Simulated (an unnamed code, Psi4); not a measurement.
# InHCl2: results and run times by method

InHCl2 has 4 atoms, and is taken here as neutral and with spin multiplicity 3, which need not be its ground state. A run at the B2PLYP/def2-SVPD level (94 basis functions) needed 18 s in Psi4, on 1 thread of an Intel Xeon 6975P-C (Granite Rapids).

Neighbour distances: In–Cl 2.32 Å, In–H 1.69 Å. Single points, run with the unnamed code. Settings: def2-TZVP (130 functions); unrestricted; no search from other starts; core potential. Each run used 4 threads of an Arm Neoverse V2.
- PBE-D4 (started from an earlier run): energy −1110.71094 hartree
- r²SCAN-D4 (started from an earlier run): energy −1111.08801 hartree
- PBE0-D4: energy −1110.76692 hartree

No ratio to PBE-D4 is drawn for r²SCAN-D4 or PBE0-D4, because of different settings or a start from an earlier run.

Another geometry was used too. Neighbour distances: In–Cl 2.31 Å, In–H 1.69 Å. Single points, computed with Psi4 1.11. Settings: def2-SVPD (94 functions); unrestricted; core potential. Each run used 1 thread of an Intel Xeon 6975P-C (Granite Rapids).
- ωB97M-V: 92 s; energy −1110.64197 hartree, dipole 2.43 D
- B2PLYP (14 frozen orbitals): 18 s; energy −1110.18536 hartree

On like hardware and at like settings, B2PLYP took about 0.19 times as long as ωB97M-V. A ratio under one can come from fewer iterations or a quieter host.

The B2PLYP/def2-SVPD run was launched with `psi4 input.dat output.dat -n 1`.

Times are wall-clock times, each measured once on a host shared with other jobs, which makes it rough. The unnamed code was a development build of December 2026. The results hold for the settings shown, and need not be converged.
